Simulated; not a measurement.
# Na2ZnS2: results and run times by method

The system is a crystal of composition Na2ZnS2. A relaxation of cell and atoms at the r²SCAN+rVV10 level (10 atoms, 4×4×6 k mesh) needed 84 s, on 4 threads of an Arm Neoverse V1. Every run below took under five minutes.

Starting cell: 10 atoms, space group Cmcm, edges of 7.200, 7.200 and 4.854 Å, angles of 90°, 90° and 122.2°, 21.30 Å³ per atom. Relaxation of cell and atoms, run with an electronic-structure code. Settings: plane waves to 500 eV with PAW; a 4×4×6 k mesh; no spin polarisation. r²SCAN+rVV10 took 84 s on 4 threads of an Arm Neoverse V1. Result: relaxed volume 21.15 Å³/atom, gap 0.64 eV.

Starting cell: 10 atoms, space group Cmcm, edges of 7.174, 7.174 and 5.265 Å, angles of 90°, 90° and 129.9°, 20.79 Å³ per atom. Relaxation of cell and atoms, run with an electronic-structure code. Further output: fields on a grid. Settings: plane waves to 420 eV with PAW; a 4×4×4 k mesh; no spin polarisation. PBEsol took 59 s on 4 threads of an Arm Neoverse V1. Result: relaxed volume 21.30 Å³/atom, gap 0.29 eV.

The r²SCAN+rVV10 run was launched with `dft run input.yaml --threads 4 --pin off --max-ram 4608MiB --backend cpu --events-out ev --progress --plain --runs-dir out`.

Each time is the wall time of a single run on a host shared with other jobs, which makes it rough. The program was a development build of December 2026, and later builds may differ in speed. Gaps are read on the k mesh, which can miss the band edges. The results hold for the settings shown, and need not be converged.
